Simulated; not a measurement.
# VF3 at 10 levels of theory: results, times and hardware

VF3 has 4 atoms, and is taken here as neutral and with spin multiplicity 3, which need not be its ground state. A run at the CCSD(T)/def2-TZVPP level (157 basis functions) finished in 59 s, on 4 threads of an Intel Xeon Platinum 8488C (Sapphire Rapids), building on an earlier run. Every run below took under a minute.

Neighbour distances: V–F 1.74 to 1.75 Å. Single points, run with an electronic-structure code. Settings: unrestricted; no search from other starts. Hardware for each run: 4 threads of an Intel Xeon Platinum 8488C (Sapphire Rapids).

| Method | Basis | Energy (hartree) | Correlation energy (hartree) | Wall time | Notes |
| --- | --- | --- | --- | --- | --- |
| PBE-D4 | def2-TZVP (138 functions) | −1243.34083 | – | 0.85 s | started from an earlier run |
| r²SCAN-D4 | def2-TZVP (138 functions) | −1243.69141 | – | 2.9 s | started from an earlier run |
| HF | 6-31G (54 functions) | −1241.23831 | – | 0.50 s |  |
| CAM-B3LYP-D4 | def2-TZVP (138 functions) | −1243.80888 | – | 3.0 s | started from an earlier run |
| HSE06-D4 | def2-TZVP (138 functions) | −1243.31488 | – | 2.6 s | started from an earlier run |
| ωB97X-V | def2-TZVP (138 functions) | −1243.58938 | – | 7.5 s | started from an earlier run |
| B2PLYP | def2-TZVP (138 functions) | −1243.48381 | – | 6.0 s | 8 frozen orbitals; started from an earlier run |
| MP2 | def2-TZVP (138 functions) | −1242.60385 | −1.08973 | 2.4 s | 8 frozen orbitals; started from an earlier run |
| RPA@PBE | def2-TZVP (138 functions) | −1243.08894 | −1.71891 | 1.6 s | 8 frozen orbitals; started from an earlier run |
| CCSD(T) | def2-TZVPP (157 functions) | −1242.72847 | −1.20605 | 59 s | 8 frozen orbitals; started from an earlier run |

No ratio to PBE-D4/def2-TZVP is drawn for the higher levels, because of different settings or a start from an earlier run.

The CCSD(T)/def2-TZVPP run was launched with `dft run in.yaml --threads 4 --pin off --events-out ev --progress --plain --max-ram 3916MiB`.

Each time is the wall time of a single run on a host shared with other jobs, which makes it rough. The times of the program are those of a development build of December 2026. The results hold for the settings shown, and need not be converged.
